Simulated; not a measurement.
C2H8InN: results and run times by method

C2H8InN (SMILES CC[NH][InH2]) has 12 atoms, and is taken here as neutral and with spin multiplicity 1. A run at the CCSD(T)/def2-TZVPP level (255 basis functions) needed 3.1 min, on 4 threads of an Arm Neoverse V2. Every run below took under five minutes.

Neighbour distances include: In–N 2.01 Å, C–N 1.44 Å, C–C 1.52 Å, In–H 1.71 Å. Single points, run with an electronic-structure code. Settings: core potential. Hardware for each run: 4 threads of an Arm Neoverse V2.

Method     Basis                       Energy (hartree)  Correlation energy (hartree)  HOMO–LUMO gap (eV)  Dipole (D)  Wall time  Notes
LDA        def2-TZVPP (255 functions)  −324.39674        –                             3.35                –           1.3 s
revPBE-D4  def2-TZVPP (255 functions)  −325.97501        –                             3.40                –           2.1 s
B97M-V     def2-TZVPP (255 functions)  −325.94151        –                             3.65                –           9.0 s
r²SCAN-D4  def2-TZVPP (255 functions)  −325.93199        –                             3.83                0.56        4.3 s      also forces
BHLYP-D4   def2-TZVPP (255 functions)  −325.78486        –                             6.97                –           2.7 s
HSE06-D4   def2-TZVPP (255 functions)  −325.77285        –                             4.47                –           2.9 s
PBE0-D4    def2-TZVPP (255 functions)  −325.78312        –                             5.23                –           2.6 s
PBE-QIDH   def2-TZVPP (255 functions)  −325.55474        –                             –                   –           5.5 s      7 frozen orbitals
MP2        def2-QZVPP (493 functions)  −325.18043        −1.09365                      –                   –           20 s       7 frozen orbitals
RPA@PBE    def2-TZVPP (255 functions)  −325.41354        −1.39085                      –                   –           6.0 s      7 frozen orbitals
CCSD(T)    def2-TZVPP (255 functions)  −325.01226        −0.93382                      –                   –           3.1 min    7 frozen orbitals

On like hardware and at like settings, PBE-QIDH/def2-TZVPP took about 4.4 times as long as LDA/def2-TZVPP, RPA@PBE/def2-TZVPP about 4.8 times and CCSD(T)/def2-TZVPP about 150 times. No ratio to LDA/def2-TZVPP is drawn for r²SCAN-D4/def2-TZVPP or MP2/def2-QZVPP, since the runs differ in settings.

The CCSD(T)/def2-TZVPP run was launched with:
    dft run in.yaml --threads 4 --pin off --events-out ev --progress --plain --max-ram 10444MiB

Each time is the wall time of a single run on a host shared with other jobs, which makes it rough. The program was a development build of December 2026, and later builds may differ in speed. Unless noted, its times include a search for a lower state from other starts. The results hold for the settings shown, and need not be converged.
